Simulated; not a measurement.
# Timings for Pd2Te3: PBE, CCSD(T) and more

Pd2Te3 has 5 atoms, and is taken here as neutral and with spin multiplicity 1. A run at the CCSD(T)/def2-SVP level (140 basis functions) finished in 2.6 min, on 4 threads of an Arm Neoverse V2, building on an earlier run.

Neighbour distances: Te–Te 3.00 to 3.01 Å, Pd–Te 2.59 Å, Pd–Pd 2.83 Å. Single points, run with an electronic-structure code. Settings: no search from other starts. Each run used 4 threads of an Arm Neoverse V2.

| Method | Basis | Energy (hartree) | Correlation energy (hartree) | HOMO–LUMO gap (eV) | Dipole (D) | Wall time | Notes |
| --- | --- | --- | --- | --- | --- | --- | --- |
| PBE-D4 | def2-TZVP (230 functions) | −1060.12291 | – | 0.29 | 1.27 | 5.0 s | core potential; started from an earlier run; also forces |
| r²SCAN-D4 | def2-TZVP (230 functions) | −1060.47645 | – | 0.42 | – | 9.0 s | core potential; started from an earlier run |
| HF | STO-3G (135 functions) | −29420.07279 | – | 6.01 | – | 12 s |  |
| CAM-B3LYP-D4 | def2-TZVP (230 functions) | −1059.93922 | – | 3.70 | – | 9.5 s | core potential; started from an earlier run |
| HSE06-D4 | def2-TZVP (230 functions) | −1060.07580 | – | 1.04 | – | 8.0 s | core potential; started from an earlier run |
| PBE0-D4 | def2-TZVP (230 functions) | −1060.08080 | – | 1.76 | – | 7.5 s | core potential; started from an earlier run |
| B2PLYP | def2-TZVP (230 functions) | −1059.24623 | – | – | – | 14 s | 12 frozen orbitals; core potential; started from an earlier run |
| MP2 | def2-TZVP (230 functions) | −1057.64912 | −2.50444 | – | – | 12 s | 12 frozen orbitals; core potential; started from an earlier run |
| CCSD(T) | def2-SVP (140 functions) | −1056.23886 | −1.19327 | – | – | 2.6 min | 12 frozen orbitals; core potential; started from an earlier run |

No ratio to PBE-D4/def2-TZVP is drawn for the higher levels, since the runs differ in settings.

The CCSD(T)/def2-SVP run was launched with `dft run in.yaml --threads 4 --pin off --events-out ev --progress --plain --max-ram 4787MiB`.

Each time is the wall time of a single run on a shared host, where other jobs can slow it. The program was a development build of December 2026, and later builds may differ in speed. The results hold for the settings shown, and need not be converged.
